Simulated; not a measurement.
# How long does CCSD(T) take for C2H4N?

C2H4N has 7 atoms, and is taken here with a charge of −1 and with spin multiplicity 1. A run at the CCSD(T)/def2-TZVPPD level (179 basis functions) needed 36 s, on 2 threads of an Arm Neoverse V1. Every run below took under a minute.

Neighbour distances: C–N 1.23 Å, C–C 1.54 Å, C–H 1.10 to 1.16 Å. Single points, computed with an electronic-structure code. Settings: def2-TZVPPD (179 functions). Hardware for each run: 2 threads of an Arm Neoverse V1.

| Method | Energy (hartree) | Correlation energy (hartree) | HOMO–LUMO gap (eV) | Wall time | Notes |
| --- | --- | --- | --- | --- | --- |
| PBE-D4 | −133.20824 | – | – | 1.6 s |  |
| r²SCAN-D4 | −133.29055 | – | – | 3.4 s |  |
| B3LYP-D4 | −133.38820 | – | – | 2.0 s |  |
| PBE0-D4 | −133.20927 | – | 3.07 | 1.9 s |  |
| ωB97M-V | −133.30793 | – | – | 6.5 s |  |
| CCSD(T) | −133.09076 | −0.60940 | – | 36 s | 3 frozen orbitals |

On like hardware and at like settings, r²SCAN-D4 took about 2.1 times as long as PBE-D4, ωB97M-V about 3.9 times and CCSD(T) about 22 times. The highest filled level lies above zero in at least one run, where the extra charge is then held only by the finite basis.

The CCSD(T) run was launched with `dft run in.yaml --threads 2 --pin off --events-out ev --progress --plain --max-ram 4352MiB`.

Each time is the wall time of a single run on a shared host, where other jobs can slow it. The program was a development build of December 2026, and later builds may differ in speed. Unless noted, its times include a search for a lower state from other starts. The results hold for the settings shown, and need not be converged.
